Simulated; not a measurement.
# What PBE and CCSD(T) cost for C2H5F3Sn

C2H5F3Sn has 11 atoms, and is taken here with a charge of +1 and with spin multiplicity 2. A run at the CCSD(T)/def2-SVP level (121 basis functions) finished in 4.6 min, on 4 threads of an Intel Xeon at 2.5 GHz, building on an earlier run. Every run below took under five minutes.

Neighbour distances: Sn–F 1.93 Å, Sn–C 2.14 Å, C–C 1.52 Å, C–H 1.10 Å. Single points, run with an electronic-structure code. Settings: unrestricted; no search from other starts; core potential. Each one ran with 4 threads of an Intel Xeon at 2.5 GHz.
- PBE-D4 (def2-TZVP, 235 functions; started from an earlier run): 25 s; energy −592.53284 hartree
- HSE06-D4 (def2-TZVP, 235 functions; started from an earlier run): 50 s; energy −592.50907 hartree
- PBE0-D4 (def2-TZVP, 235 functions): 56 s; energy −592.52718 hartree
- CCSD(T) (def2-SVP, 121 functions; 9 frozen orbitals; started from an earlier run): 4.6 min; energy −590.67609 hartree, correlation energy −1.01154 hartree

No ratio to PBE-D4/def2-TZVP is drawn for HSE06-D4/def2-TZVP, PBE0-D4/def2-TZVP or CCSD(T)/def2-SVP, because of different settings or a start from an earlier run.

The CCSD(T)/def2-SVP run was launched with `dft run in.yaml --threads 4 --pin off --events-out ev --progress --plain --max-ram 4787MiB`.

Times are wall-clock times, each measured once on a shared host, where other jobs can slow it. The times of the program are those of a development build of December 2026. The results hold for the settings shown, and need not be converged.
